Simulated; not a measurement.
# C6H8FN at 2 levels of theory: results, times and hardware

C6H8FN (SMILES N#CCC(F)C1CC1) has 16 atoms, and is taken here as neutral and with spin multiplicity 1. A run at the r²SCAN-D4/def2-SVP level (152 basis functions) finished in 2.2 s, on 4 threads of an Arm Neoverse V1.

Neighbour distances: C–F 1.39 Å, C–N 1.14 Å, C–C 1.44 to 1.54 Å, C–H 1.08 to 1.10 Å. Single points, computed with an electronic-structure code. Hardware for each run: 4 threads of an Arm Neoverse V1.
- r²SCAN-D4 (def2-SVP, 152 functions; no search from other starts): 2.2 s; energy −387.49432 hartree
- HF (STO-3G, 48 functions): 0.22 s; energy −380.81936 hartree

No cost ratio is given, since the runs differ in settings.

The r²SCAN-D4/def2-SVP run was launched with `dft run input.yaml --threads 4 --pin off --max-ram 7830MiB --events-out events.jsonl --progress --plain --runs-dir runs`.

Each time is the wall time of a single run on a host shared with other jobs, which makes it rough. The times of the program are those of a development build of December 2026. Unless noted, its times include a search for a lower state from other starts. Results belong to these settings; their convergence is not shown here.
